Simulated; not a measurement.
# ZnH2SO: results and run times by method

ZnH2SO (SMILES O[S][ZnH]) has 5 atoms, and is taken here as neutral and with spin multiplicity 1. A run at the CCSD(T)/def2-TZVPP level (165 basis functions) finished in 46 s, on 2 threads of an Arm Neoverse V1. Every run below took under a minute.

Neighbour distances: Zn–S 2.19 Å, S–O 1.70 Å, Zn–H 1.53 Å, O–H 0.96 Å. Single points, run with an electronic-structure code. Settings: def2-TZVPP (165 functions). Each run used 2 threads of an Arm Neoverse V1.

| Method | Energy (hartree) | Correlation energy (hartree) | HOMO–LUMO gap (eV) | Wall time | Notes |
| --- | --- | --- | --- | --- | --- |
| PBE-D4 | −2253.53648 | – | – | 2.0 s |  |
| r²SCAN-D4 | −2253.96914 | – | – | 5.0 s |  |
| B3LYP-D4 | −2254.12295 | – | – | 2.9 s |  |
| PBE0-D4 | −2253.58042 | – | 5.33 | 2.9 s |  |
| ωB97M-V | −2253.90430 | – | – | 11 s |  |
| CCSD(T) | −2252.31895 | −0.93239 | – | 46 s | 15 frozen orbitals |

At the same numerical settings on the same kind of machine, r²SCAN-D4 took about 2.6 times as long as PBE-D4, ωB97M-V about 5.4 times and CCSD(T) about 23 times.

The CCSD(T) run was launched with `dft run in.yaml --threads 2 --pin off --events-out ev --progress --plain --max-ram 4352MiB`.

Each time is the wall time of a single run on a host shared with other jobs, which makes it rough. The times of the program are those of a development build of December 2026. Unless noted, its times include a search for a lower state from other starts. The results hold for the settings shown, and need not be converged.
